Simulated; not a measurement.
# What PBEsol and HSE06 cost for Si18N22

The system is a supercell of composition Si18N22 with a charge of +1 per cell. A run at the HSE06 level (40 atoms, 1×1×1 shifted k mesh) needed 68 s, on 7 threads of an Arm Neoverse V2. Every run below took under five minutes.

Starting cell: 40 atoms, edges of 7.625, 7.625 and 8.731 Å, angles of 90°, 90° and 120°, 10.99 Å³ per atom. Relaxation of the atoms, run with an electronic-structure code. Further output: populations. Settings: plane waves to 420 eV with PAW; a 1×1×1 shifted k mesh; spin-polarised; symmetry off. PBEsol took 23 s on 7 threads of an Arm Neoverse V2. Result: gap 0.54 eV, net moment 1.00 μB.

Cell: 40 atoms, edges of 7.625, 7.625 and 8.731 Å, angles of 90°, 90° and 120°, 10.99 Å³ per atom. Its atoms' positions may differ from those above. Single point with forces, populations and analysis of states, run with an electronic-structure code. Settings: plane waves to 420 eV with PAW; a 1×1×1 shifted k mesh; spin-polarised; symmetry off. HSE06 took 68 s on 7 threads of an Arm Neoverse V2. Result: gap 1.53 eV, largest force 0.452 eV/Å, net moment 1.00 μB.

At one k point in this cell, the results of HSE06 may be off.

The HSE06 run was launched with `dft run in.yaml --threads 7 --pin off --max-ram 13300MiB --runs-dir r --events-out ev --progress --plain`.

Each time is the wall time of a single run on a shared host, where other jobs can slow it. The times of the program are those of a development build of December 2026. With spin, its times can include a search for a lower state. Gaps lie between the cell's highest filled and lowest empty level on the k mesh. The 1×1×1 mesh is coarse, and a denser one would cost more. Results belong to these settings; their convergence is not shown here.
